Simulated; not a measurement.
# Timings for CH3F3SeSi: HF and r²SCAN

CH3F3SeSi (SMILES FC[Se][SiH](F)F) has 9 atoms, and is taken here as neutral and with spin multiplicity 1. A run at the r²SCAN-D4/def2-SVP level (121 basis functions) finished in 2.8 s, on 2 threads of an Arm Neoverse V2. Every run below took under ten seconds.

Neighbour distances include: Si–Se 2.25 Å, C–Se 1.98 Å, Si–F 1.59 to 1.60 Å, C–F 1.36 Å. Single points, computed with an electronic-structure code. Each one ran with 2 threads of an Arm Neoverse V2.
- r²SCAN-D4 (def2-SVP, 121 functions; no search from other starts): 2.8 s; energy −3029.78786 hartree, HOMO–LUMO gap 5.26 eV
- HF (STO-3G, 50 functions): 0.26 s; energy −2992.49174 hartree

No cost ratio is given, since the runs differ in settings.

The r²SCAN-D4/def2-SVP run was launched with `dft run input.yaml --threads 2 --pin off --max-ram 5220MiB --events-out events.jsonl --progress --plain --runs-dir runs`.

Each time is the wall time of a single run on a shared host, where other jobs can slow it. The times of the program are those of a development build of December 2026. Unless noted, its times include a search for a lower state from other starts. The results hold for the settings shown, and need not be converged.
